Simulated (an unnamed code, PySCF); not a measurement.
# C6H3FOS at 4 levels of theory: results, times and hardware

C6H3FOS (SMILES Fc1cc2occc2s1) has 12 atoms, and is taken here as neutral and with spin multiplicity 1. A run at the CCSD(T)/def2-SVP level (145 basis functions) needed 35 s in the unnamed code, on 4 threads of an Arm Neoverse V2.

Neighbour distances include: C–S 1.74 to 1.76 Å, C–F 1.33 Å, C–O 1.35 to 1.37 Å, C–C 1.37 to 1.43 Å. Single points, run with the unnamed code. Each run used 4 threads of an Arm Neoverse V2.

| Method | Basis | Energy (hartree) | Correlation energy (hartree) | Wall time | Notes |
| --- | --- | --- | --- | --- | --- |
| MP2 | def2-TZVPP (332 functions) | −802.47059 | −1.58211 | 9.9 s | 13 frozen orbitals |
| CCSD(T) | def2-SVP (145 functions) | −801.62875 | −1.35110 | 35 s | 13 frozen orbitals |

No cost ratio is given, since the runs differ in settings.

Another geometry was used too. Neighbour distances include: C–S 1.73 to 1.75 Å, C–F 1.33 Å, C–O 1.34 to 1.35 Å, C–C 1.36 to 1.41 Å. NMR calculation with field gradients and fields on a grid, computed with PySCF 2.14.0 (with in-house routines). Settings: pcSseg-1 (175 functions); density fitting; PBE0. Result: mean C shielding 51.0 ppm, mean H shielding 24.61 ppm, HOMO–LUMO gap 5.64 eV.

Neighbour distances include: C–S 1.73 to 1.75 Å, C–F 1.33 Å, C–O 1.34 to 1.35 Å, C–C 1.36 to 1.41 Å. Single point, computed with the unnamed code. Settings: def2-SVP (145 functions); no search from other starts. r²SCAN-D4 took 1.9 s on 4 threads of an Arm Neoverse V2. Result: energy −802.99434 hartree.

The CCSD(T)/def2-SVP run was launched with `dft run input.yaml --threads 4 --pin off --max-ram 7830MiB --events-out events.jsonl --progress --plain --runs-dir runs`.

Each time is the wall time of a single run on a host shared with other jobs, which makes it rough. The unnamed code was a development build of December 2026, and later builds may differ in speed. Unless noted, its times include a search for a lower state from other starts. The results hold for the settings shown, and need not be converged.
